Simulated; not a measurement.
# How long does CCSD(T) take for MoH4O5?

MoH4O5 (SMILES [O]=[Mo]([OH])([OH])([OH])[OH]) has 10 atoms, and is taken here as neutral and with spin multiplicity 1. A run at the CCSD(T)/def2-TZVPP level (267 basis functions) needed 2.8 min, on 4 threads of an AMD EPYC 9R45 (Zen 5).

Neighbour distances: Mo–O 1.66 to 1.92 Å, O–H 0.96 Å. Single points, computed with an electronic-structure code. Settings: core potential. Hardware for each run: 4 threads of an AMD EPYC 9R45 (Zen 5).

| Method | Basis | Energy (hartree) | Correlation energy (hartree) | HOMO–LUMO gap (eV) | Dipole (D) | Wall time | Notes |
| --- | --- | --- | --- | --- | --- | --- | --- |
| LDA | def2-TZVPP (267 functions) | −444.32959 | – | 3.27 | – | 0.65 s |  |
| BLYP-D4 | def2-TZVPP (267 functions) | −447.06581 | – | 3.26 | – | 1.0 s |  |
| B97M-V | def2-TZVPP (267 functions) | −446.98986 | – | 3.77 | – | 3.1 s |  |
| r²SCAN-D4 | def2-TZVPP (267 functions) | −446.97400 | – | 3.66 | 3.45 | 1.9 s | also forces |
| CAM-B3LYP-D4 | def2-TZVPP (267 functions) | −446.92530 | – | 8.24 | – | 1.7 s |  |
| HSE06-D4 | def2-TZVPP (267 functions) | −446.65969 | – | 4.89 | – | 1.6 s |  |
| PBE0-D4 | def2-TZVPP (267 functions) | −446.67679 | – | 5.68 | – | 1.4 s |  |
| PBE-QIDH | def2-TZVPP (267 functions) | −446.55655 | – | – | – | 2.9 s | 5 frozen orbitals |
| MP2 | def2-QZVPP (486 functions) | −446.42656 | −1.97808 | – | – | 9.0 s | 5 frozen orbitals |
| RPA@PBE | def2-TZVPP (267 functions) | −446.94715 | −2.63660 | – | – | 2.9 s | 5 frozen orbitals |
| CCSD(T) | def2-TZVPP (267 functions) | −446.27904 | −1.85440 | – | – | 2.8 min | 5 frozen orbitals |

With matching settings and hardware, PBE-QIDH/def2-TZVPP took about 2.9 times as long as BLYP-D4/def2-TZVPP, RPA@PBE/def2-TZVPP about 2.9 times and CCSD(T)/def2-TZVPP about 170 times. No ratio to BLYP-D4/def2-TZVPP is drawn for r²SCAN-D4/def2-TZVPP or MP2/def2-QZVPP, since the runs differ in settings.

The CCSD(T)/def2-TZVPP run was launched with `dft run in.yaml --threads 4 --pin off --events-out ev --progress --plain --max-ram 11315MiB`.

Each time is the wall time of a single run on a shared host, where other jobs can slow it. The program was a development build of December 2026, and later builds may differ in speed. Unless noted, its times include a search for a lower state from other starts. The results hold for the settings shown, and need not be converged.
